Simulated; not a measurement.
# Ta3Sn at 2 levels of theory: results, times and hardware

The system is a crystal of composition Ta3Sn. A relaxation of cell and atoms at the r²SCAN level (8 atoms, 8×8×8 k mesh) finished in 3.0 min, on 1 thread of an Arm Neoverse V1. Every run below took under five minutes.

Starting cell: 8 atoms, space group Pm-3n, edges of 5.299 Å, angles of 90°, 18.60 Å³ per atom. Relaxations of cell and atoms, run with an electronic-structure code. Settings: an 8×8×8 k mesh; no spin polarisation. Each run used 1 thread of an Arm Neoverse V1.
- PBE-D3(BJ) (plane waves to 420 eV with PAW): 1.8 min; relaxed volume 18.27 Å³/atom, no gap
- r²SCAN (plane waves to 500 eV with PAW): 3.0 min; relaxed volume 18.54 Å³/atom, no gap

No ratio is drawn from the two times, since the runs differ in settings.

The r²SCAN run was launched with `dft run input.yaml --threads 1 --pin off --max-ram 2560MiB --backend cpu --events-out ev --progress --plain --runs-dir out`.

Times are wall-clock times, each measured once on a shared host, where other jobs can slow it. The program was a development build of December 2026, and later builds may differ in speed. The results hold for the settings shown, and need not be converged.
